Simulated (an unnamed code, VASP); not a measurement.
What r²SCAN cost for RbZnBr3

The system is a crystal of composition RbZnBr3. A relaxation of cell and atoms at the r²SCAN+rVV10 level (10 atoms, 6×6×2 k mesh) finished in 2.3 min in the unnamed code, on 4 threads of an Arm Neoverse V2.

Starting cell: 10 atoms, space group Cmcm, edges of 7.253, 7.253 and 10.175 Å, angles of 90°, 90° and 148.8°, 27.75 Å³ per atom. Relaxation of cell and atoms, run with the unnamed code. Settings: plane waves to 500 eV with PAW; a 6×6×2 k mesh; no spin polarisation. r²SCAN+rVV10 took 2.3 min on 4 threads of an Arm Neoverse V2. Result: relaxed volume 27.77 Å³/atom, gap 2.66 eV.

The cell is the same as at the start above. Single point with forces, stress and fields on a grid, run with VASP 6.6.1. Settings: plane waves to 500 eV with PAW (Br, Rb_sv, Zn); a 6×6×2 k mesh; no spin polarisation; PBEsol. Result: gap 2.05 eV, pressure 0.1 GPa, largest force 0.017 eV/Å.

The r²SCAN+rVV10 run was launched with:
    dft run input.yaml --threads 4 --pin off --max-ram 4608MiB --backend cpu --events-out ev --progress --plain --runs-dir out

Times are wall-clock times, each measured once on a shared host, where other jobs can slow it. The unnamed code was a development build of December 2026, and later builds may differ in speed. Gaps are read on the k mesh, which can miss the band edges. Results belong to these settings; their convergence is not shown here.
